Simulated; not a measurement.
Ru4Si3: results and run times by method

The system is a crystal of composition Ru4Si3. A run at the r²SCAN level (7 atoms, 8×8×8 k mesh) took 7.3 s, on 1 thread of an Intel Xeon Gold 6455B (Sapphire Rapids). Every run below took under a minute.

Cell: 7 atoms, space group Im-3m, edges of 4.997 Å, angles of 109.5°, 13.72 Å³ per atom. Single points with forces and stress, run with an electronic-structure code. Settings: an 8×8×8 k mesh; no spin polarisation. Hardware for each run: 1 thread of an Intel Xeon Gold 6455B (Sapphire Rapids).

Method  Basis        Gap (eV)  Pressure (GPa)  Wall time  Notes
PBE     PAW, 420 eV  none      0.0             47 s       also bands on a path, DOS, Bader charges, populations and fields on a grid
r²SCAN  PAW, 500 eV  none      −5.3            7.3 s

No ratio is drawn from the two times, since the runs differ in settings.

The r²SCAN run was launched with:
    dft run input.yaml --threads 1 --pin off --max-ram 2560MiB --backend cpu --events-out ev --progress --plain --runs-dir out

Times are wall-clock times, each measured once on a shared host, where other jobs can slow it. The times of the program are those of a development build of December 2026. The results hold for the settings shown, and need not be converged.
